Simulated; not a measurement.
# C2H7ClFNSZr: results and run times by method

C2H7ClFNSZr has 14 atoms, and is taken here as neutral and with spin multiplicity 1. A run at the CCSD(T)/def2-TZVPP level (362 basis functions) finished in 14 s, on one NVIDIA H100 GPU and 2 threads of an AMD EPYC 7R13 (Zen 3).

Neighbour distances include: Zr–Cl 2.37 Å, Zr–S 2.45 Å, Zr–F 1.90 Å, Zr–N 1.99 Å. Single points, computed with an electronic-structure code. Settings: core potential. Hardware for each run: one NVIDIA H100 GPU and 2 threads of an AMD EPYC 7R13 (Zen 3).

| Method | Basis | Energy (hartree) | Correlation energy (hartree) | HOMO–LUMO gap (eV) | Dipole (D) | Wall time | Notes |
| --- | --- | --- | --- | --- | --- | --- | --- |
| LDA | def2-TZVPP (362 functions) | −1136.04971 | – | 3.73 | – | 2.0 s |  |
| BLYP-D4 | def2-TZVPP (362 functions) | −1140.77660 | – | 3.84 | – | 2.0 s |  |
| B97M-V | def2-TZVPP (362 functions) | −1140.60232 | – | 4.32 | – | 3.2 s |  |
| r²SCAN-D4 | def2-TZVPP (362 functions) | −1140.70544 | – | 4.22 | 2.94 | 2.8 s | also forces |
| HSE06-D4 | def2-TZVPP (362 functions) | −1140.27280 | – | 5.14 | – | 2.6 s |  |
| PBE0-D4 | def2-TZVPP (362 functions) | −1140.30138 | – | 5.91 | – | 2.0 s |  |
| r²SCANh-D4 | def2-TZVPP (362 functions) | −1140.67297 | – | 5.00 | – | 2.3 s |  |
| PBE-QIDH | def2-TZVPP (362 functions) | −1140.03526 | – | – | – | 2.9 s | 14 frozen orbitals |
| MP2 | def2-QZVPP (659 functions) | −1139.36326 | −1.68448 | – | – | 4.8 s | 14 frozen orbitals |
| RPA@PBE | def2-TZVPP (362 functions) | −1139.97378 | −2.43817 | – | – | 5.0 s | 14 frozen orbitals |
| CCSD(T) | def2-TZVPP (362 functions) | −1139.29587 | −1.65623 | – | – | 14 s | 14 frozen orbitals |

No ratio to LDA/def2-TZVPP is drawn for the higher levels, because of different settings or a GPU on a shared host.

The CCSD(T)/def2-TZVPP run was launched with `dft run in.yaml --threads 2 --pin off --events-out ev --progress --plain --max-ram 31744MiB --backend cuda --devices 0, --max-vram 18GiB`.

Times are wall-clock times, each measured once on a host shared with other jobs, which makes it rough. Other jobs may have used the GPU too. The program was a development build of December 2026, and later builds may differ in speed. Unless noted, its times include a search for a lower state from other starts. Results belong to these settings; their convergence is not shown here.
